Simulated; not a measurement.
# What PBE and PBE0 cost for CH9CuN4

CH9CuN4 has 15 atoms, and is taken here as neutral and with spin multiplicity 1. A run at the PBE0-D4/def2-TZVP level (254 basis functions) finished in 3.8 s, on 4 threads of an Arm Neoverse V2. Every run below took under ten seconds.

Neighbour distances: Cu–N 2.06 to 2.07 Å, Cu–C 1.93 Å, C–N 1.17 Å, N–H 1.02 to 1.03 Å. Single points, computed with an electronic-structure code. Settings: def2-TZVP (254 functions); no search from other starts. Each run used 4 threads of an Arm Neoverse V2.
- PBE-D4 (started from an earlier run): 2.6 s; energy −1902.63464 hartree, HOMO–LUMO gap 0.97 eV
- revPBE-D4 (started from an earlier run): 2.7 s; energy −1903.03923 hartree, HOMO–LUMO gap 0.95 eV
- PBE0-D4: 3.8 s; energy −1902.63681 hartree, HOMO–LUMO gap 3.19 eV

No ratio to PBE-D4 is drawn for PBE0-D4, since the runs differ in settings.

The PBE0-D4 run was launched with `dft run in.yaml --threads 4 --pin off --events-out ev --progress --plain --max-ram 4787MiB`.

Times are wall-clock times, each measured once on a host shared with other jobs, which makes it rough. The program was a development build of December 2026, and later builds may differ in speed. Results belong to these settings; their convergence is not shown here.
